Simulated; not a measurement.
# B2H4O2F2 at 2 levels of theory: results, times and hardware

B2H4O2F2 (SMILES F[BH-]1[OH+][BH-](F)[OH+]1) has 10 atoms, and is taken here as neutral and with spin multiplicity 3, which need not be its ground state. A run at the ωB97X/def2-TZVPD level (270 basis functions) finished in 1.9 min, on 4 threads of an Arm Neoverse V2. Every run below took under five minutes.

Neighbour distances: B–F 1.34 Å, B–O 1.55 Å, O–H 0.96 Å, B–H 1.20 Å. Single points with forces, computed with an electronic-structure code. Each one ran with 4 threads of an Arm Neoverse V2.

| Method | Basis | Energy (hartree) | Dipole (D) | Wall time | Notes |
| --- | --- | --- | --- | --- | --- |
| ωB97X | def2-TZVPD (270 functions) | −402.21519 | 6.43 | 1.9 min | unrestricted |
| ωB97X-V | cc-pVTZ-DK (236 functions) | −402.44190 | 5.35 | 67 s | restricted open-shell |

No cost ratio is given, since the runs differ in settings.

The ωB97X/def2-TZVPD run was launched with `dft run in.yaml --threads 4 --pin off --events-out ev --progress --plain --max-ram 10444MiB`.

Times are wall-clock times, each measured once on a host shared with other jobs, which makes it rough. The program was a development build of December 2026, and later builds may differ in speed. Unless noted, its times include a search for a lower state from other starts. The results hold for the settings shown, and need not be converged.
